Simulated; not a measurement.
# CH3OSSi: results and run times by method

CH3OSSi (SMILES O=[SiH]C=[SH+]) has 7 atoms, and is taken here with a charge of +1 and with spin multiplicity 1. A run at the r²SCAN-D4/def2-SVP level (79 basis functions) needed 1.2 s, on 1 thread of an Intel Xeon Platinum 8488C (Sapphire Rapids). Every run below took under ten seconds.

Neighbour distances include: C–S 1.62 Å, Si–O 1.50 Å, Si–C 1.97 Å, S–H 1.37 Å. Single points, run with an electronic-structure code. Hardware for each run: 1 thread of an Intel Xeon Platinum 8488C (Sapphire Rapids).
- r²SCAN-D4 (def2-SVP, 79 functions; no search from other starts): 1.2 s; energy −802.05687 hartree
- HF (STO-3G, 31 functions): 0.16 s; energy −791.46430 hartree

No cost ratio is given, since the runs differ in settings.

The r²SCAN-D4/def2-SVP run was launched with `dft run input.yaml --threads 1 --pin off --max-ram 2610MiB --events-out events.jsonl --progress --plain --runs-dir runs`.

Each time is the wall time of a single run on a shared host, where other jobs can slow it. The times of the program are those of a development build of December 2026. Unless noted, its times include a search for a lower state from other starts. The results hold for the settings shown, and need not be converged.
